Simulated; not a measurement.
# The cost of calculations on C4H4Mo2O8

C4H4Mo2O8 has 18 atoms, and is taken here as neutral and with spin multiplicity 3, which need not be its ground state. A run at the PBE0-D4/def2-SVP level (250 basis functions) needed 29 s, on 4 threads of an Arm Neoverse V1. Every run below took under a minute.

Neighbour distances: Mo–Mo 2.10 Å, Mo–O 2.09 Å, C–O 1.28 Å, C–H 1.11 Å. Single points, computed with an electronic-structure code. Settings: def2-SVP (250 functions); unrestricted; no search from other starts; core potential. Each run used 4 threads of an Arm Neoverse V1.

| Method | Energy (hartree) | Wall time | Notes |
| --- | --- | --- | --- |
| PBE-D4 | −892.07301 | 17 s | started from an earlier run |
| r²SCAN-D4 | −892.47481 | 36 s | started from an earlier run |
| PBE0-D4 | −891.93688 | 29 s |  |

No ratio to PBE-D4 is drawn for r²SCAN-D4 or PBE0-D4, because of different settings or a start from an earlier run.

The PBE0-D4 run was launched with `dft run in.yaml --threads 4 --pin off --events-out ev --progress --plain --max-ram 6963MiB`.

Each time is the wall time of a single run on a shared host, where other jobs can slow it. The times of the program are those of a development build of December 2026. Results belong to these settings; their convergence is not shown here.
